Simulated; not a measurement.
# The cost of calculations on Pd3Sb

The system is a crystal of composition Pd3Sb. A relaxation of cell and atoms at the r²SCAN level (4 atoms, 6×6×4 k mesh) took 59 s, on 1 thread of an Arm Neoverse V2.

Starting cell: 4 atoms, space group P6/mmm, edges of 4.180, 4.180 and 4.411 Å, angles of 90°, 90° and 120°, 16.68 Å³ per atom. Relaxations of cell and atoms, run with an electronic-structure code. Settings: a 6×6×4 k mesh; no spin polarisation.

| Method | Basis | Relaxed volume (Å³/atom) | Gap (eV) | Wall time | Hardware |
| --- | --- | --- | --- | --- | --- |
| PBE | PAW, 420 eV | 24.08 | none | 52 s | 1 thread, Arm Neoverse V1 |
| r²SCAN | PAW, 500 eV | 23.44 | none | 59 s | 1 thread, Arm Neoverse V2 |

No ratio is drawn from the two times, since the runs differ in hardware and settings.

The r²SCAN run was launched with `dft run input.yaml --threads 1 --pin off --max-ram 3072MiB --backend cpu --events-out ev --progress --plain --runs-dir out`.

Times are wall-clock times, each measured once on a host shared with other jobs, which makes it rough. The program was a development build of December 2026, and later builds may differ in speed. Results belong to these settings; their convergence is not shown here.
